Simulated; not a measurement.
# What PBE and CCSD(T) cost for C2H8NO2Ti

C2H8NO2Ti has 14 atoms, and is taken here as neutral and with spin multiplicity 4, which need not be its ground state. A run at the CCSD(T)/def2-TZVPP level (331 basis functions) finished in 38 s, on one NVIDIA H100 GPU and 2 threads of an AMD EPYC 7R13 (Zen 3). Every run below took under a minute.

Neighbour distances include: Ti–O 1.82 to 1.83 Å, Ti–N 2.21 Å, C–O 1.37 Å, C–N 1.42 Å. Single points, computed with an electronic-structure code. Settings: unrestricted. Each run used one NVIDIA H100 GPU and 2 threads of an AMD EPYC 7R13 (Zen 3).

| Method | Basis | Energy (hartree) | Correlation energy (hartree) | Wall time | Notes |
| --- | --- | --- | --- | --- | --- |
| PBE | def2-TZVP (248 functions) | −1135.26653 | – | 4.4 s |  |
| r²SCAN | def2-TZVP (248 functions) | −1135.64295 | – | 3.6 s |  |
| B3LYP | def2-TZVP (248 functions) | −1135.85195 | – | 3.1 s |  |
| PBE0 | def2-TZVP (248 functions) | −1135.29612 | – | 3.2 s |  |
| ωB97M-V | def2-TZVP (248 functions) | −1135.63858 | – | 8.0 s |  |
| B2PLYP | def2-TZVP (248 functions) | −1135.34226 | – | 3.8 s | 14 frozen orbitals |
| MP2 | def2-QZVPP (618 functions) | −1134.38576 | −1.18181 | 10 s | 14 frozen orbitals |
| CCSD(T) | def2-TZVPP (331 functions) | −1134.37302 | −1.19799 | 38 s | 14 frozen orbitals |

No ratio to PBE/def2-TZVP is drawn for the higher levels, because of different settings or searches for a lower state.

The CCSD(T)/def2-TZVPP run was launched with `dft run in.yaml --threads 2 --pin off --events-out ev --progress --plain --max-ram 34560MiB --backend cuda --devices 0, --max-vram 37GiB`.

Times are wall-clock times, each measured once on a host shared with other jobs, which makes it rough. Other jobs may have used the GPU too. The program was a development build of December 2026, and later builds may differ in speed. Unless noted, its times include a search for a lower state from other starts. The results hold for the settings shown, and need not be converged.
